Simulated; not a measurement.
# Timings for C6H6O3: r²SCAN, CCSD(T) and more

C6H6O3 (SMILES C#CC(C=O)=C(O)OC) has 15 atoms, and is taken here as neutral and with spin multiplicity 1. A run at the CCSD(T)/def2-SVP level (156 basis functions) took 3.1 min, on 2 threads of an Intel Xeon at 2.5 GHz (Skylake/Cascade Lake). Every run below took under five minutes.

Neighbour distances: C–O 1.22 to 1.43 Å, C–C 1.23 to 1.47 Å, O–H 0.99 Å, C–H 1.08 to 1.13 Å. Single points, computed with an electronic-structure code. Each one ran with 2 threads of an Intel Xeon at 2.5 GHz (Skylake/Cascade Lake).
- MP2 (def2-TZVPP, 363 functions; 9 frozen orbitals): 61 s; energy −457.01220 hartree, correlation energy −1.63972 hartree
- CCSD(T) (def2-SVP, 156 functions; 9 frozen orbitals): 3.1 min; energy −456.26103 hartree, correlation energy −1.41902 hartree

No cost ratio is given, since the runs differ in settings.

Another geometry was used too. Neighbour distances: C–O 1.21 to 1.41 Å, C–C 1.20 to 1.46 Å, O–H 0.97 Å, C–H 1.05 to 1.10 Å. Single point, computed with an electronic-structure code. Settings: def2-SVP (156 functions); no search from other starts. r²SCAN-D4 took 8.7 s on 2 threads of an Intel Xeon at 2.5 GHz (Skylake/Cascade Lake). Result: energy −457.22756 hartree, HOMO–LUMO gap 3.83 eV.

The CCSD(T)/def2-SVP run was launched with `dft run input.yaml --threads 2 --pin off --max-ram 5220MiB --events-out events.jsonl --progress --plain --runs-dir runs`.

Times are wall-clock times, each measured once on a host shared with other jobs, which makes it rough. The times of the program are those of a development build of December 2026. Unless noted, its times include a search for a lower state from other starts. The results hold for the settings shown, and need not be converged.
